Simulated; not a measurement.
# C3H6F2: results and run times by method

C3H6F2 has 11 atoms, and is taken here as neutral and with spin multiplicity 1. A run at the CCSD(T)/def2-TZVPP level (239 basis functions) took 68 s, on 4 threads of a virtual AMD Turin. Every run below took under five minutes.

Neighbour distances: C–F 1.34 Å, C–C 1.33 to 1.48 Å, F–H 0.93 Å, C–H 1.08 to 1.09 Å. No bond of normal length joins C3H5F and HF, which come within 2.09 Å. The geometry need not be a minimum. Single points, run with an electronic-structure code. Each one ran with 4 threads of a virtual AMD Turin.

| Method | Basis | Energy (hartree) | Correlation energy (hartree) | HOMO–LUMO gap (eV) | Wall time | Notes |
| --- | --- | --- | --- | --- | --- | --- |
| BLYP-D4 | def2-TZVPP (239 functions) | −317.67419 | – | – | 1.1 s |  |
| PBE-D4 | def2-TZVPP (239 functions) | −317.39032 | – | – | 0.95 s |  |
| B97M-V | def2-TZVPP (239 functions) | −317.66449 | – | – | 3.2 s |  |
| r²SCAN-D4 | def2-TZVPP (239 functions) | −317.58090 | – | – | 1.6 s |  |
| HF | STO-3G (31 functions) | −311.68950 | – | – | 0.10 s |  |
| B3LYP-D4 | def2-TZVPP (239 functions) | −317.75540 | – | – | 1.4 s |  |
| PBE0-D4 | def2-TZVPP (239 functions) | −317.40396 | – | 7.81 | 1.6 s |  |
| ωB97M-V | def2-TZVPP (239 functions) | −317.62074 | – | – | 3.3 s |  |
| PBE-QIDH | def2-TZVPP (239 functions) | −317.35781 | – | – | 2.4 s | 5 frozen orbitals |
| MP2 | def2-QZVPP (465 functions) | −317.20747 | −1.10415 | – | 11 s | 5 frozen orbitals |
| RPA@PBE | def2-TZVPP (239 functions) | −317.64510 | −1.60954 | – | 2.4 s | 5 frozen orbitals |
| CCSD(T) | def2-TZVPP (239 functions) | −317.17799 | −1.08900 | – | 68 s | 5 frozen orbitals |

With matching settings and hardware, PBE-QIDH/def2-TZVPP took about 2.1 times as long as BLYP-D4/def2-TZVPP, RPA@PBE/def2-TZVPP about 2.2 times and CCSD(T)/def2-TZVPP about 61 times. No ratio to BLYP-D4/def2-TZVPP is drawn for MP2/def2-QZVPP, since the runs differ in settings.

The CCSD(T)/def2-TZVPP run was launched with `dft run in.yaml --threads 4 --pin off --events-out ev --progress --plain --max-ram 9574MiB`.

Each time is the wall time of a single run on a shared host, where other jobs can slow it. The program was a development build of December 2026, and later builds may differ in speed. Unless noted, its times include a search for a lower state from other starts. The results hold for the settings shown, and need not be converged.
